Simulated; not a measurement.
# AlSeCl2F at 2 levels of theory: results, times and hardware

AlSeCl2F has 5 atoms, and is taken here as neutral and with spin multiplicity 3, which need not be its ground state. A run at the PBE0/def2-TZVPD level (232 basis functions) finished in 32 s, on 1 thread of an Intel Xeon at 2.7 GHz. Every run below took under a minute.

Neighbour distances: Se–Cl 2.30 Å, Al–Se 2.35 Å, Al–Cl 2.08 to 2.38 Å, Al–F 1.66 Å. Single point, computed with an electronic-structure code. Settings: def2-TZVPD (232 functions); unrestricted. PBE0 took 32 s on 1 thread of an Intel Xeon at 2.7 GHz. Result: energy −3663.66068 hartree.

Another geometry was used too. Neighbour distances: Se–Cl 2.27 Å, Al–Se 2.36 Å, Al–Cl 2.02 to 2.29 Å, Al–F 1.65 Å. Single point, computed with an electronic-structure code. Settings: def2-SVP (100 functions); unrestricted; no search from other starts. r²SCAN-D4 took 5.4 s on 1 thread of an Intel Xeon at 2.7 GHz. Result: energy −3663.49683 hartree.

The PBE0/def2-TZVPD run was launched with `dft run input.yaml --threads 1 --pin off --max-ram 2610MiB --events-out events.jsonl --progress --plain --runs-dir runs`.

Each time is the wall time of a single run on a shared host, where other jobs can slow it. The program was a development build of December 2026, and later builds may differ in speed. Unless noted, its times include a search for a lower state from other starts. The results hold for the settings shown, and need not be converged.
